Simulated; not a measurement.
Zr3O at 2 levels of theory: results, times and hardware

The system is a crystal of composition Zr3O. A relaxation of cell and atoms at the r²SCAN level (4 atoms, 16×16×16 k mesh) finished in 24 min, on 1 thread of an Arm Neoverse V1.

Starting cell: 4 atoms, space group I4/mmm, edges of 5.304 Å, angles of 135.6°, 135.6° and 64.7°, 18.04 Å³ per atom. Relaxations of cell and atoms, run with an electronic-structure code. Settings: no spin polarisation.

Method  Basis        k mesh    Relaxed volume (Å³/atom)  Gap (eV)  Wall time  Hardware                   Notes
PBE     PAW, 420 eV  6×6×6     18.81                     none      46 s       1 thread, Arm Neoverse V2
r²SCAN  PAW, 500 eV  16×16×16  18.50                     none      24 min     1 thread, Arm Neoverse V1  also fields on a grid

No ratio is drawn from the two times, since the runs differ in hardware and settings.

The r²SCAN run was launched with:
    dft run input.yaml --threads 1 --pin off --max-ram 3072MiB --backend cpu --events-out ev --progress --plain --runs-dir out

Each time is the wall time of a single run on a shared host, where other jobs can slow it. The program was a development build of December 2026, and later builds may differ in speed. Results belong to these settings; their convergence is not shown here.
